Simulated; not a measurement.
# How long does r²SCAN take for CaGe2?

The system is a crystal of composition CaGe2. A run at the r²SCAN level (3 atoms, 8×8×8 k mesh) took 68 s, on 1 thread of an Arm Neoverse V1. Every run below took under five minutes.

Cell: 3 atoms, space group C2/m, edges of 4.236, 4.236 and 4.323 Å, angles of 91°, 91° and 69.3°, 24.19 Å³ per atom. Single points with forces, stress and fields on a grid, computed with an electronic-structure code. Settings: no spin polarisation.

| Method | Basis | k mesh | Gap (eV) | Pressure (GPa) | Largest force (eV/Å) | Wall time | Hardware | Notes |
| --- | --- | --- | --- | --- | --- | --- | --- | --- |
| PBE | PAW, 420 eV | 7×7×6 | none | −0.6 | 0.103 | 3.0 s | 2 threads, AMD EPYC 9B45 (Zen 5) |  |
| r²SCAN | PAW, 500 eV | 8×8×8 | none | −2.1 | 0.164 | 68 s | 1 thread, Arm Neoverse V1 | also Bader charges |

No cost ratio is given, since the runs differ in hardware and settings.

The r²SCAN run was launched with `dft run input.yaml --threads 1 --pin off --max-ram 2560MiB --backend cpu --events-out ev --progress --plain --runs-dir out`.

Each time is the wall time of a single run on a host shared with other jobs, which makes it rough. The program was a development build of December 2026, and later builds may differ in speed. Results belong to these settings; their convergence is not shown here.
